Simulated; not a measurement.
Timings for Cd7Se6Br2: PBE, RPA@PBE and more

Cd7Se6Br2 has 15 atoms, and is taken here as neutral and with spin multiplicity 1. A run at the RPA@PBE/def2-SVP level (473 basis functions) finished in 11 s, on one NVIDIA H100 GPU and 2 threads of an AMD EPYC 7R13 (Zen 3), building on an earlier run.

Neighbour distances: Cd–Cd 2.66 to 3.45 Å, Cd–Br 2.67 to 2.95 Å, Cd–Se 2.46 to 3.18 Å, Se–Se 2.40 to 2.46 Å. Single points, computed with an electronic-structure code. Settings: def2-SVP (473 functions); no search from other starts; core potential; started from an earlier run. Hardware for each run: one NVIDIA H100 GPU and 2 threads of an AMD EPYC 7R13 (Zen 3).

Method     Energy (hartree)  Correlation energy (hartree)  HOMO–LUMO gap (eV)  Dipole (D)  Wall time  Notes
BLYP-D4    −20729.97956      –                             1.41                –           3.7 s      density fitting
PBE-D4     −20727.08565      –                             1.42                4.93        5.5 s      density fitting; also forces
r²SCAN-D4  −20730.33620      –                             1.64                –           5.5 s      density fitting
PBE0-D4    −20727.65249      –                             2.96                –           4.5 s      density fitting
MP2        −20714.36270      −4.53092                      –                   –           11 s       72 frozen orbitals
RPA@PBE    −20715.66341      −6.12219                      –                   –           11 s       72 frozen orbitals

No ratio to PBE-D4 is drawn for the higher levels, since the runs differ in settings.

The RPA@PBE run was launched with:
    dft run in.yaml --threads 2 --pin off --events-out ev --progress --plain --max-ram 31744MiB --backend cuda --devices 0, --max-vram 18GiB

Times are wall-clock times, each measured once on a shared host, where other jobs can slow it. Other jobs may have used the GPU too. The program was a development build of December 2026, and later builds may differ in speed. The results hold for the settings shown, and need not be converged.
